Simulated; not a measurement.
# C5H5FO3: results and run times by method

C5H5FO3 (SMILES O=CC1=CCOC(F)O1) has 14 atoms, and is taken here as neutral and with spin multiplicity 1. A run at the r²SCAN-D4/def2-SVP level (151 basis functions) took 2.2 s, on 4 threads of an Arm Neoverse V1. Every run below took under ten seconds.

Neighbour distances: C–F 1.39 Å, C–O 1.20 to 1.43 Å, C–C 1.34 to 1.49 Å, C–H 1.08 to 1.10 Å. Single points, computed with an electronic-structure code. Each run used 4 threads of an Arm Neoverse V1.

| Method | Basis | Energy (hartree) | Wall time | Notes |
| --- | --- | --- | --- | --- |
| r²SCAN-D4 | def2-SVP (151 functions) | −518.36694 | 2.2 s | no search from other starts |
| HF | STO-3G (50 functions) | −509.46435 | 0.24 s |  |

No cost ratio is given, since the runs differ in settings.

The r²SCAN-D4/def2-SVP run was launched with `dft run input.yaml --threads 4 --pin off --max-ram 7830MiB --events-out events.jsonl --progress --plain --runs-dir runs`.

Times are wall-clock times, each measured once on a host shared with other jobs, which makes it rough. The program was a development build of December 2026, and later builds may differ in speed. Unless noted, its times include a search for a lower state from other starts. The results hold for the settings shown, and need not be converged.
